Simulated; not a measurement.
YH: results and run times by method

YH has 2 atoms, and is taken here with a charge of +1 and with spin multiplicity 2. A run at the full CI/def2-TZVPP level (70 basis functions) finished in 27 s, on 1 thread of an AMD EPYC. Every run below took under five minutes.

Neighbour distances: Y–H 1.91 Å. Single points, computed with an electronic-structure code. Settings: def2-TZVPP (70 functions); core potential.

Method   Energy (hartree)  Correlation energy (hartree)  Wall time  Hardware                                            Notes
BLYP     −38.56780         –                             37 s       1 thread, AMD EPYC                                  unrestricted
PBE      −38.59330         –                             33 s       1 thread, AMD EPYC                                  unrestricted
r²SCAN   −38.60822         –                             73 s       1 thread, AMD EPYC                                  unrestricted; also forces
HF       −38.20059         –                             3.2 s      1 thread, AMD EPYC                                  unrestricted
B3LYP    −38.61484         –                             14 s       1 thread, AMD EPYC                                  unrestricted
PBE0     −38.58294         –                             21 s       1 thread, AMD EPYC                                  unrestricted; also forces
ωB97M-V  −38.51597         –                             3.2 min    1 thread, AMD EPYC                                  unrestricted; also forces
B2PLYP   −38.45932         –                             16 s       1 thread, AMD EPYC                                  4 frozen orbitals; unrestricted
RPA@PBE  −38.29600         −0.10545                      58 s       1 thread, AMD EPYC                                  4 frozen orbitals; unrestricted
CCSD(T)  −38.24228         −0.04169                      8.5 s      1 × NVIDIA H100 + 2 threads, AMD EPYC 7R13 (Zen 3)  4 frozen orbitals; unrestricted
CCSDT    −38.24245         −0.04186                      72 s       1 thread, AMD EPYC                                  4 frozen orbitals; unrestricted
full CI  −38.24183         –                             27 s       1 thread, AMD EPYC                                  4 frozen orbitals; restricted open-shell

No ratio to PBE is drawn for the higher levels, because of different hardware or settings or searches for a lower state. CCSDT lies 0.17 millihartree below CCSD(T). A busy host probably lengthened the runs of HF and full CI.

The full CI run was launched with:
    dft run in.yaml --threads 1 --pin off --events-out ev --progress --plain --max-ram 2393MiB

Times are wall-clock times, each measured once on a shared host, where other jobs can slow it. Other jobs may have used the GPU too. The times of the program are those of a development build of December 2026. Unless noted, its times include a search for a lower state from other starts. The results hold for the settings shown, and need not be converged.
